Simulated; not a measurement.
# Timings for S4: PBE, CCSD(T) and more

S4 has 4 atoms, and is taken here as neutral and with spin multiplicity 3, which need not be its ground state. A run at the CCSD(T)/def2-TZVPP level (168 basis functions) needed 69 s, on 4 threads of an Arm Neoverse V1, building on an earlier run. Every run below took under five minutes.

Neighbour distances: S–S 1.89 to 2.38 Å. Single points, run with an electronic-structure code. Settings: unrestricted; no search from other starts. Each one ran with 4 threads of an Arm Neoverse V1.

| Method | Basis | Energy (hartree) | Correlation energy (hartree) | Wall time | Notes |
| --- | --- | --- | --- | --- | --- |
| BLYP-D4 | def2-TZVP (148 functions) | −1592.83967 | – | 1.9 s | started from an earlier run |
| PBE-D4 | def2-TZVP (148 functions) | −1592.15550 | – | 1.9 s | started from an earlier run |
| r²SCAN-D4 | def2-TZVP (148 functions) | −1592.71113 | – | 4.1 s | started from an earlier run |
| HF | STO-3G (36 functions) | −1572.64403 | – | 0.25 s |  |
| HSE06-D4 | def2-TZVP (148 functions) | −1592.23296 | – | 2.9 s | started from an earlier run |
| LC-ωPBE | def2-TZVP (148 functions) | −1592.31716 | – | 3.8 s | started from an earlier run |
| PBE0-D4 | def2-TZVP (148 functions) | −1592.26119 | – | 3.1 s | started from an earlier run |
| MP2 | def2-TZVP (148 functions) | −1590.79888 | −0.65693 | 2.1 s | 20 frozen orbitals; started from an earlier run |
| RPA@PBE | def2-TZVP (148 functions) | −1591.18757 | −1.10909 | 2.7 s | 20 frozen orbitals; started from an earlier run |
| CCSD(T) | def2-TZVPP (168 functions) | −1590.90287 | −0.76068 | 69 s | 20 frozen orbitals; started from an earlier run |

No ratio to PBE-D4/def2-TZVP is drawn for the higher levels, because of different settings or a start from an earlier run. ⟨S²⟩ of the unrestricted determinant reaches 2.20, against 2.00 for a pure spin state.

The CCSD(T)/def2-TZVPP run was launched with `dft run in.yaml --threads 4 --pin off --events-out ev --progress --plain --max-ram 3916MiB`.

Each time is the wall time of a single run on a host shared with other jobs, which makes it rough. The times of the program are those of a development build of December 2026. Results belong to these settings; their convergence is not shown here.
